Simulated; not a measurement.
# C3H7BCa at 2 levels of theory: results, times and hardware

C3H7BCa has 12 atoms, and is taken here as neutral and with spin multiplicity 1. A run at the r²SCAN-D4/def2-SVP level (115 basis functions) took 2.7 s, on 2 threads of an Arm Neoverse V1.

Neighbour distances include: Ca–C 2.33 to 2.94 Å, Ca–B 2.40 Å, C–C 1.31 Å, B–C 1.45 to 1.63 Å. Single points, computed with an electronic-structure code. Each one ran with 2 threads of an Arm Neoverse V1.
- r²SCAN-D4 (def2-SVP, 115 functions; no search from other starts): 2.7 s; energy −820.56184 hartree
- HF (STO-3G, 40 functions): 0.20 s; energy −810.46006 hartree

No cost ratio is given, since the runs differ in settings.

The r²SCAN-D4/def2-SVP run was launched with `dft run input.yaml --threads 2 --pin off --max-ram 4350MiB --events-out events.jsonl --progress --plain --runs-dir runs`.

Each time is the wall time of a single run on a shared host, where other jobs can slow it. The times of the program are those of a development build of December 2026. Unless noted, its times include a search for a lower state from other starts. The results hold for the settings shown, and need not be converged.
